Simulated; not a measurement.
# How long does HSE06 take for Ga15P16H?

The system is a supercell of composition Ga15P16H. A run at the HSE06 level (32 atoms, 1×1×1 shifted k mesh) took 51 s, on one NVIDIA H100 GPU and 2 threads of an AMD EPYC 7R13 (Zen 3), building on an earlier run. Every run below took under a minute.

Cell: 32 atoms, edges of 9.442 Å, angles of 109.5°, 20.25 Å³ per atom. Single points with forces, run with an electronic-structure code. Settings: a 1×1×1 shifted k mesh; spin-polarised; total moment held. Each run used one NVIDIA H100 GPU and 2 threads of an AMD EPYC 7R13 (Zen 3).

| Method | Basis | Gap (eV) | Largest force (eV/Å) | Net moment (μB) | Wall time | Notes |
| --- | --- | --- | --- | --- | --- | --- |
| LDA | PAW (an earlier set), 420 eV | 0.33 | 0.326 | 2.00 | 7.1 s |  |
| PBE | PAW (an earlier set), 550 eV | 0.45 | 0.014 | 2.00 | 8.3 s |  |
| r²SCAN | PAW (an earlier set), 500 eV | 0.73 | 0.254 | 2.00 | 7.0 s |  |
| HSE06 | PAW (an earlier set), 420 eV | – | 0.251 | – | 51 s | started from an earlier run; also populations, field gradients and analysis of states |

No ratio to PBE is drawn for r²SCAN or HSE06, since the runs differ in settings. At one k point in this cell, the results of HSE06 may be off.

Each time is the wall time of a single run on a shared host, where other jobs can slow it. Other jobs may have used the GPU too. The times of the program are those of a development build of December 2026. With spin, its times can include a search for a lower state. Gaps lie between the cell's highest filled and lowest empty level on the k mesh. The 1×1×1 mesh is coarse, and a denser one would cost more. Results belong to these settings; their convergence is not shown here.
